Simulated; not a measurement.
# Cd31SbS32 at 2 levels of theory: results, times and hardware

The system is a supercell of composition Cd31SbS32 with a charge of +3 per cell. A run at the HSE06 level (64 atoms, 1×1×1 shifted k mesh) needed 59 s, on one NVIDIA GB300 GPU and 8 threads of an Arm Neoverse V2.

Cell: 64 atoms, edges of 11.649 Å, angles of 90°, 24.70 Å³ per atom. Single point with forces, populations and analysis of states, computed with an electronic-structure code. Settings: plane waves to 420 eV with PAW; a 1×1×1 shifted k mesh; no spin polarisation; symmetry off. HSE06 took 59 s on one NVIDIA GB300 GPU and 8 threads of an Arm Neoverse V2. Result: gap 1.64 eV, largest force 0.475 eV/Å.

Starting cell: 64 atoms, edges of 11.649 Å, angles of 90°, 24.70 Å³ per atom. Its atoms' positions may differ from those above. Relaxation of the atoms, run with an electronic-structure code. Further output: populations. Settings: plane waves to 420 eV with PAW; a 1×1×1 shifted k mesh; no spin polarisation; symmetry off. PBEsol took 8.7 s on one NVIDIA GB300 GPU and 8 threads of an Arm Neoverse V2. Result: gap 0.77 eV.

The HSE06 run was launched with `dft run in.yaml --threads 8 --pin off --max-ram 118750MiB --runs-dir r --events-out ev --progress --plain --backend cuda --devices 0,`.

Times are wall-clock times, each measured once on a shared host, where other jobs can slow it. Other jobs may have used the GPU too. The program was a development build of December 2026, and later builds may differ in speed. Gaps lie between the cell's highest filled and lowest empty level on the k mesh. The results hold for the settings shown, and need not be converged.
